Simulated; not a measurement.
# C5H4BrClO: results and run times by method

C5H4BrClO (SMILES C=CC(=O)C=C(Cl)Br) has 12 atoms, and is taken here as neutral and with spin multiplicity 1. A run at the CCSD(T)/def2-SVP level (154 basis functions) finished in 37 s, on 4 threads of an Intel Xeon Platinum 8488C (Sapphire Rapids).

Neighbour distances include: C–Br 1.88 Å, C–Cl 1.74 Å, C–O 1.22 Å, C–C 1.34 to 1.49 Å. Single points, run with an electronic-structure code. Each one ran with 4 threads of an Intel Xeon Platinum 8488C (Sapphire Rapids).
- MP2 (def2-TZVPP, 332 functions; 20 frozen orbitals): 15 s; energy −3299.97676 hartree, correlation energy −1.48258 hartree
- CCSD(T) (def2-SVP, 154 functions; 20 frozen orbitals): 37 s; energy −3299.00168 hartree, correlation energy −1.28841 hartree

No cost ratio is given, since the runs differ in settings.

Another geometry was used too. Neighbour distances include: C–Br 1.88 Å, C–Cl 1.72 Å, C–O 1.22 Å, C–C 1.33 to 1.48 Å. Single point, computed with an electronic-structure code. Settings: def2-SVP (154 functions); no search from other starts. r²SCAN-D4 took 1.4 s on 4 threads of an Intel Xeon Platinum 8488C (Sapphire Rapids). Result: energy −3301.61828 hartree.

The CCSD(T)/def2-SVP run was launched with `dft run input.yaml --threads 4 --pin off --max-ram 7830MiB --events-out events.jsonl --progress --plain --runs-dir runs`.

Each time is the wall time of a single run on a shared host, where other jobs can slow it. The program was a development build of December 2026, and later builds may differ in speed. Unless noted, its times include a search for a lower state from other starts. The results hold for the settings shown, and need not be converged.
